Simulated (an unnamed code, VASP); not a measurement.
# The cost of calculations on CrOBr

The system is a crystal of composition CrOBr. A run at the HSE06 level (6 atoms, 4×3×2 k mesh) needed 16 min in VASP, with 1 MPI rank on an Intel Xeon 6975P-C (Granite Rapids).

Cell: 6 atoms, space group Pmmn, edges of 3.232, 3.863 and 8.360 Å, angles of 90°, 17.40 Å³ per atom. Single points with forces, stress and populations, computed with VASP 6.6.1. Settings: spin-polarised.

| Method | Basis | k mesh | Gap (eV) | Pressure (GPa) | Largest force (eV/Å) | Net moment (μB) | Wall time | Hardware | Notes |
| --- | --- | --- | --- | --- | --- | --- | --- | --- | --- |
| PBE-D3(BJ)+U | PAW (Br, Cr_pv, O), 600 eV | 6×6×2 | 1.53 | 7.5 | 1.538 | 6.00 | 6.3 min | 1 MPI rank, Intel Xeon Platinum 8375C (Ice Lake) | U = 3.7 eV on Cr |
| r²SCAN | PAW (Br, Cr_pv, O), 520 eV | 6×5×3 | 1.02 | 4.2 | 1.361 | 6.00 | 5.9 min | 1 MPI rank, Intel Xeon |  |
| HSE06 | PAW (Br, Cr_pv, O), 450 eV | 4×3×2 | 3.28 | – | 1.246 | 0.00 | 16 min | 1 MPI rank, Intel Xeon 6975P-C (Granite Rapids) | PRECFOCK = Fast |

No ratio to PBE-D3(BJ)+U is drawn for r²SCAN or HSE06, since the runs differ in hardware and settings. The forces show that the atoms are well away from equilibrium. The times of r²SCAN and HSE06 include a first step with PBE, which took 97 s and 28 s.

The starting cell is the same as above. Relaxations of cell and atoms, run with the unnamed code.

| Method | Basis | k mesh | Relaxed volume (Å³/atom) | Gap (eV) | Net moment (μB) | Notes |
| --- | --- | --- | --- | --- | --- | --- |
| PBE-D3(BJ) | PAW, 420 eV | 10×8×4 | 16.16 | none | – | no spin polarisation |
| r²SCAN | PAW, 500 eV | 8×7×4 | 18.06 | 1.35 | 6.00 | spin-polarised |

Each step of the HSE06 run was launched with `mpirun -np 1 vasp_std > vasp.out`.

Times are wall-clock times, each measured once on a host shared with other jobs, which makes it rough. Gaps are read on the k mesh, which can miss the band edges. Some runs may not have reached the lowest state. Results belong to these settings; their convergence is not shown here.
